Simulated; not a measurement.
# How long does CCSD(T) take for ZnSi2N2H8?

ZnSi2N2H8 has 13 atoms, and is taken here as neutral and with spin multiplicity 1. A run at the CCSD(T)/def2-SVP level (135 basis functions) needed 39 s, on 2 threads of an Arm Neoverse V2.

Neighbour distances include: Zn–Si 2.35 Å, Zn–N 1.84 Å, Si–N 1.73 Å, N–N 1.43 Å. Single points, computed with an electronic-structure code. Each run used 2 threads of an Arm Neoverse V2.

| Method | Basis | Energy (hartree) | Correlation energy (hartree) | Wall time | Notes |
| --- | --- | --- | --- | --- | --- |
| MP2 | def2-TZVPP (322 functions) | −2470.78707 | −1.52256 | 13 s | 17 frozen orbitals |
| CCSD(T) | def2-SVP (135 functions) | −2469.66651 | −0.98229 | 39 s | 17 frozen orbitals |

No ratio is drawn from the two times, since the runs differ in settings.

The CCSD(T)/def2-SVP run was launched with `dft run input.yaml --threads 2 --pin off --max-ram 6090MiB --events-out events.jsonl --progress --plain --runs-dir runs`.

Times are wall-clock times, each measured once on a host shared with other jobs, which makes it rough. The times of the program are those of a development build of December 2026. Unless noted, its times include a search for a lower state from other starts. Results belong to these settings; their convergence is not shown here.
